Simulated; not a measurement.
# GaBH2O: results and run times by method

GaBH2O has 5 atoms, and is taken here with a charge of +1 and with spin multiplicity 2. A run at the CCSD(T)/def2-TZVPP level (138 basis functions) took 50 s, on 2 threads of an Intel Xeon Platinum 8488C (Sapphire Rapids). Every run below took under a minute.

Neighbour distances: Ga–O 1.82 Å, B–O 1.33 Å, B–H 1.21 Å. Single points, computed with an electronic-structure code. Settings: unrestricted. Each run used 2 threads of an Intel Xeon Platinum 8488C (Sapphire Rapids).

| Method | Basis | Energy (hartree) | Correlation energy (hartree) | Wall time | Notes |
| --- | --- | --- | --- | --- | --- |
| PBE-D4 | def2-TZVPP (138 functions) | −2025.47792 | – | 3.4 s |  |
| r²SCAN-D4 | def2-TZVPP (138 functions) | −2025.81720 | – | 7.5 s |  |
| B3LYP-D4 | def2-TZVPP (138 functions) | −2025.94921 | – | 5.0 s |  |
| PBE0-D4 | def2-TZVPP (138 functions) | −2025.50926 | – | 5.5 s |  |
| ωB97M-V | def2-TZVPP (138 functions) | −2025.73739 | – | 20 s |  |
| B2PLYP | def2-TZVPP (138 functions) | −2025.43993 | – | 10 s | 11 frozen orbitals |
| MP2 | def2-QZVPP (263 functions) | −2024.54123 | −0.74859 | 56 s | 11 frozen orbitals |
| CCSD(T) | def2-TZVPP (138 functions) | −2024.27930 | −0.53201 | 50 s | 11 frozen orbitals |

No ratio to PBE-D4/def2-TZVPP is drawn for the higher levels, because of different settings or searches for a lower state. The T1 diagnostic reaches 0.047, so coupled cluster is less dependable here than usual.

The CCSD(T)/def2-TZVPP run was launched with `dft run in.yaml --threads 2 --pin off --events-out ev --progress --plain --max-ram 4352MiB`.

Each time is the wall time of a single run on a host shared with other jobs, which makes it rough. The program was a development build of December 2026, and later builds may differ in speed. Unless noted, its times include a search for a lower state from other starts. The results hold for the settings shown, and need not be converged.
